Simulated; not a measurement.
# Timings for C4H5B: HF and r²SCAN

C4H5B (SMILES B1=CCC=C1) has 10 atoms, and is taken here as neutral and with spin multiplicity 1. A run at the r²SCAN-D4/def2-SVP level (95 basis functions) finished in 2.6 s, on 2 threads of an Intel Xeon at 2.5 GHz (Skylake/Cascade Lake). Every run below took under ten seconds.

Neighbour distances: C–C 1.34 to 1.52 Å, B–C 1.40 to 1.51 Å, C–H 1.07 to 1.09 Å. Single points, computed with an electronic-structure code. Each one ran with 2 threads of an Intel Xeon at 2.5 GHz (Skylake/Cascade Lake).
- r²SCAN-D4 (def2-SVP, 95 functions; no search from other starts): 2.6 s; energy −179.91789 hartree
- HF (STO-3G, 30 functions): 0.43 s; energy −176.74308 hartree

No ratio is drawn from the two times, since the runs differ in settings.

The r²SCAN-D4/def2-SVP run was launched with `dft run input.yaml --threads 2 --pin off --max-ram 4350MiB --events-out events.jsonl --progress --plain --runs-dir runs`.

Each time is the wall time of a single run on a host shared with other jobs, which makes it rough. The times of the program are those of a development build of December 2026. Unless noted, its times include a search for a lower state from other starts. The results hold for the settings shown, and need not be converged.
